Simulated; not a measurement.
# What PBEsol and r²SCAN cost for Ca5F10

The system is a slab of composition Ca5F10. A run at the r²SCAN level (15 atoms, 8×8×1 k mesh) needed 13 s, on 8 threads of an Arm Neoverse V1.

Cell: 15 atoms, edges of 3.833, 3.833 and 30.092 Å, angles of 90°, 90° and 60°. Single points with forces, run with an electronic-structure code. Settings: no spin polarisation. Hardware for each run: 8 threads of an Arm Neoverse V1.
- PBEsol (plane waves to 420 eV with PAW (an earlier set); 4×4×1 mesh): 2.3 s; gap 6.87 eV, largest force 0.006 eV/Å
- r²SCAN (plane waves to 500 eV with PAW (an earlier set); 8×8×1 mesh): 13 s; gap 7.68 eV, largest force 0.056 eV/Å

No cost ratio is given, since the runs differ in settings.

Another structure of this composition, at the start: 15 atoms, edges of 3.847, 5.441 and 21.694 Å, angles of 90°. Relaxation of the atoms, run with an electronic-structure code. Further output: fields on a grid. Settings: plane waves to 500 eV with PAW (an earlier set); an 8×6×1 k mesh; no spin polarisation. r²SCAN took 5.0 min on 4 threads of an Intel Xeon Platinum 8259CL (Cascade Lake). Result: gap 6.49 eV.

The r²SCAN (single point) run was launched with `dft run input.yaml --threads 8 --pin off --max-ram 18432MiB --backend cpu --events-out ev --progress --plain --runs-dir out`.

Times are wall-clock times, each measured once on a host shared with other jobs, which makes it rough. The program was a development build of December 2026, and later builds may differ in speed. Gaps lie between the cell's highest filled and lowest empty level on the k mesh. The results hold for the settings shown, and need not be converged.
